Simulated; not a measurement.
# What PBE and CCSDT(Q) cost for GaP2H

GaP2H has 4 atoms, and is taken here as neutral and with spin multiplicity 5, which need not be its ground state. A run at the CCSDT(Q)/cc-pVDZ level (68 basis functions) finished in 4.8 min, on 1 thread of an Arm Neoverse V1.

Neighbour distances: Ga–P 2.18 to 2.22 Å, P–H 1.43 Å. Single points, run with an electronic-structure code. Settings: cc-pVDZ (68 functions); unrestricted. Hardware for each run: 1 thread of an Arm Neoverse V1.

| Method | Energy (hartree) | Correlation energy (hartree) | Dipole (D) | Wall time | Notes |
| --- | --- | --- | --- | --- | --- |
| PBE | −2607.35650 | – | – | 12 s |  |
| r²SCAN | −2607.90333 | – | 0.28 | 27 s | also forces |
| HF | −2605.16897 | – | – | 11 s |  |
| B3LYP | −2608.04542 | – | – | 16 s |  |
| CAM-B3LYP | −2608.08661 | – | – | 14 s |  |
| r²SCANh | −2607.89128 | – | – | 25 s |  |
| B2PLYP | −2607.27788 | – | – | 13 s | 24 frozen orbitals |
| MP2 | −2605.37921 | −0.21036 | – | 10 s | 24 frozen orbitals; density fitting; also forces |
| RPA@PBE | −2605.55543 | −0.42385 | – | 20 s | 24 frozen orbitals |
| CCSD(T) | −2605.43434 | −0.26536 | – | 61 s | 24 frozen orbitals; also forces |
| CCSDT(Q) | −2605.43691 | −0.26793 | – | 4.8 min | 24 frozen orbitals |

No ratio to PBE is drawn for the higher levels, because of different settings or searches for a lower state. CCSDT(Q) lies 2.57 millihartree below CCSD(T).

The CCSDT(Q) run was launched with `dft run in.yaml --threads 1 --pin off --events-out ev --progress --plain --max-ram 2393MiB`.

Each time is the wall time of a single run on a shared host, where other jobs can slow it. The times of the program are those of a development build of December 2026. Unless noted, its times include a search for a lower state from other starts. The results hold for the settings shown, and need not be converged.
